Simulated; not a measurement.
# WH6O5: results and run times by method

WH6O5 has 12 atoms, and is taken here as neutral and with spin multiplicity 1. A geometry optimisation at the B3LYP/def2-SVP level (132 basis functions) needed 3.8 min, on 4 threads of an Intel Xeon Platinum 8259CL (Cascade Lake).

Neighbour distances at the start: W–O 1.89 to 1.96 Å, W–H 1.72 Å, O–H 0.96 to 0.97 Å. Geometry optimisation, run with an electronic-structure code. Settings: def2-SVP (132 functions); core potential. B3LYP took 3.8 min on 4 threads of an Intel Xeon Platinum 8259CL (Cascade Lake). Result: energy −446.69880 hartree, dipole 2.01 D.

Neighbour distances at the start: W–O 1.94 Å, W–H 1.72 Å, O–H 1.01 Å. Geometry optimisation, run with an electronic-structure code. Settings: def2-SVP (132 functions); core potential. PBE took 63 s on 4 threads of an Arm Neoverse V1. Result: energy −446.34203 hartree, dipole 2.28 D.

The B3LYP run was launched with `dft run input.yaml --threads 4 --pin off --max-ram 5120MiB --backend cpu --events-out ev --progress --plain --runs-dir out`.

Times are wall-clock times, each measured once on a shared host, where other jobs can slow it. The program was a development build of December 2026, and later builds may differ in speed. Unless noted, its times include a search for a lower state from other starts. Results belong to these settings; their convergence is not shown here.
